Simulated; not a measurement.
# C5H9NO2 at 3 levels of theory: results, times and hardware

C5H9NO2 (SMILES CCC(=CO)C(N)=O) has 17 atoms, and is taken here as neutral and with spin multiplicity 1. A run at the CCSD(T)/def2-SVP level (157 basis functions) finished in 3.4 min, on 2 threads of an Intel Xeon at 2.5 GHz (Skylake/Cascade Lake).

Neighbour distances include: C–O 1.25 to 1.31 Å, C–N 1.36 Å, C–C 1.37 to 1.53 Å, O–H 1.03 Å. Single points, run with an electronic-structure code. Each one ran with 2 threads of an Intel Xeon at 2.5 GHz (Skylake/Cascade Lake).
- MP2 (def2-TZVPP, 374 functions; 8 frozen orbitals): 71 s; energy −400.43247 hartree, correlation energy −1.51031 hartree
- CCSD(T) (def2-SVP, 157 functions; 8 frozen orbitals): 3.4 min; energy −399.78223 hartree, correlation energy −1.31856 hartree

No cost ratio is given, since the runs differ in settings.

Another geometry was used too. Neighbour distances include: C–O 1.23 to 1.32 Å, C–N 1.35 Å, C–C 1.35 to 1.53 Å, O–H 1.00 Å. Single point, run with an electronic-structure code. Settings: def2-SVP (157 functions); no search from other starts. r²SCAN-D4 took 7.5 s on 2 threads of an Intel Xeon at 2.5 GHz (Skylake/Cascade Lake). Result: energy −400.65512 hartree, HOMO–LUMO gap 4.41 eV.

The CCSD(T)/def2-SVP run was launched with `dft run input.yaml --threads 2 --pin off --max-ram 5220MiB --events-out events.jsonl --progress --plain --runs-dir runs`.

Times are wall-clock times, each measured once on a host shared with other jobs, which makes it rough. The times of the program are those of a development build of December 2026. Unless noted, its times include a search for a lower state from other starts. Results belong to these settings; their convergence is not shown here.
